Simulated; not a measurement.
# The cost of calculations on C4H5NS2

C4H5NS2 (SMILES CSc1nccs1) has 12 atoms, and is taken here as neutral and with spin multiplicity 1. A run at the CCSD(T)/def2-SVP level (131 basis functions) finished in 17 s, on 4 threads of an Arm Neoverse V1. Every run below took under a minute.

Neighbour distances: C–S 1.74 to 1.82 Å, C–N 1.30 to 1.37 Å, C–C 1.37 Å, C–H 1.09 to 1.10 Å. Single points, computed with an electronic-structure code. Each one ran with 4 threads of an Arm Neoverse V1.

| Method | Basis | Energy (hartree) | Correlation energy (hartree) | Wall time | Notes |
| --- | --- | --- | --- | --- | --- |
| MP2 | def2-TZVPP (309 functions) | −1005.16842 | −1.19652 | 8.4 s | 15 frozen orbitals |
| CCSD(T) | def2-SVP (131 functions) | −1004.50460 | −1.05015 | 17 s | 15 frozen orbitals |

No ratio is drawn from the two times, since the runs differ in settings.

Another geometry was used too. Neighbour distances: C–S 1.73 to 1.81 Å, C–N 1.29 to 1.35 Å, C–C 1.36 Å, C–H 1.07 to 1.09 Å. Single point, computed with an electronic-structure code. Settings: def2-SVP (131 functions); no search from other starts. r²SCAN-D4 took 1.9 s on 4 threads of an Arm Neoverse V1. Result: energy −1005.98471 hartree.

The CCSD(T)/def2-SVP run was launched with `dft run input.yaml --threads 4 --pin off --max-ram 7830MiB --events-out events.jsonl --progress --plain --runs-dir runs`.

Times are wall-clock times, each measured once on a host shared with other jobs, which makes it rough. The program was a development build of December 2026, and later builds may differ in speed. Unless noted, its times include a search for a lower state from other starts. The results hold for the settings shown, and need not be converged.
